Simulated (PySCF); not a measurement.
# What revPBE and B3LYP cost for C7H7Cl2Th

C7H7Cl2Th has 17 atoms, and is taken here with a charge of −1 and with spin multiplicity 1. A run at the B3LYP level (256 basis functions) took 52 s in PySCF, on 4 threads of an Arm Neoverse N1, building on an earlier run. Every run below took under five minutes.

Neighbour distances: Th–Cl 2.73 Å, Th–C 2.57 to 2.63 Å, C–C 1.42 to 1.44 Å, C–H 1.10 Å. Single points with forces, computed with PySCF 2.14.0. Settings: Th Stuttgart RSC 1997 with ECP60, C def2-SVP, H def2-SVP, Cl def2-SVP (256 functions); density fitting; started from an earlier run. Each one ran with 4 threads of an Arm Neoverse N1.

| Method | Energy (hartree) | HOMO–LUMO gap (eV) | Wall time |
| --- | --- | --- | --- |
| revPBE | −1598.60401 | 2.00 | 48 s |
| B3LYP | −1598.88707 | 3.01 | 52 s |
| CAM-B3LYP | −1598.61143 | 4.78 | 71 s |
| PBE0 | −1598.15450 | 3.45 | 52 s |

No ratio to revPBE is drawn for B3LYP, CAM-B3LYP or PBE0, because of a start from an earlier run.

The B3LYP run was launched with `OMP_NUM_THREADS=4 python run.py`.

Each time is the wall time of a single run on a shared host, where other jobs can slow it. Results belong to these settings; their convergence is not shown here.
